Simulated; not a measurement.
# What MP2 and CCSD(T) cost for C2H4F2Sn

C2H4F2Sn has 9 atoms, and is taken here as neutral and with spin multiplicity 1. A run at the CCSD(T)/def2-SVP level (102 basis functions) took 15 s, on 2 threads of an Arm Neoverse V1. Every run below took under a minute.

Neighbour distances include: Sn–F 1.97 to 2.43 Å, Sn–C 2.23 Å, C–F 1.48 Å, C–C 1.50 Å. Single points, run with an electronic-structure code. Settings: core potential. Each one ran with 2 threads of an Arm Neoverse V1.

| Method | Basis | Energy (hartree) | Correlation energy (hartree) | Wall time | Notes |
| --- | --- | --- | --- | --- | --- |
| MP2 | def2-TZVPP (230 functions) | −491.57989 | −1.15690 | 6.6 s | 8 frozen orbitals |
| CCSD(T) | def2-SVP (102 functions) | −490.87768 | −0.80574 | 15 s | 8 frozen orbitals |

No cost ratio is given, since the runs differ in settings.

The CCSD(T)/def2-SVP run was launched with `dft run input.yaml --threads 2 --pin off --max-ram 4350MiB --events-out events.jsonl --progress --plain --runs-dir runs`.

Each time is the wall time of a single run on a host shared with other jobs, which makes it rough. The program was a development build of December 2026, and later builds may differ in speed. Unless noted, its times include a search for a lower state from other starts. The results hold for the settings shown, and need not be converged.
